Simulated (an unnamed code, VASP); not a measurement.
# Timings for Be3WN4: PBEsol and r²SCAN

The system is a crystal of composition Be3WN4. A relaxation of cell and atoms at the r²SCAN+rVV10 level (8 atoms, 6×6×8 k mesh) needed 45 s in the unnamed code, on 4 threads of an Arm Neoverse V1.

Starting cell: 8 atoms, space group Cmmm, edges of 4.663, 4.663 and 2.948 Å, angles of 90°, 90° and 101.5°, 7.85 Å³ per atom. Relaxation of cell and atoms, run with the unnamed code. Settings: plane waves to 500 eV with PAW; a 6×6×8 k mesh; no spin polarisation. r²SCAN+rVV10 took 45 s on 4 threads of an Arm Neoverse V1. Result: relaxed volume 8.11 Å³/atom, no gap.

The cell is the same as at the start above. Single point with forces, stress and fields on a grid, computed with VASP 6.6.1. Settings: plane waves to 520 eV with PAW (Be, N, W_sv); a 4×4×6 k mesh; no spin polarisation; PBEsol. Result: no gap, pressure 1.0 GPa, largest force 0.087 eV/Å.

The r²SCAN+rVV10 run was launched with `dft run input.yaml --threads 4 --pin off --max-ram 4608MiB --backend cpu --events-out ev --progress --plain --runs-dir out`.

Times are wall-clock times, each measured once on a shared host, where other jobs can slow it. The unnamed code was a development build of December 2026, and later builds may differ in speed. Results belong to these settings; their convergence is not shown here.
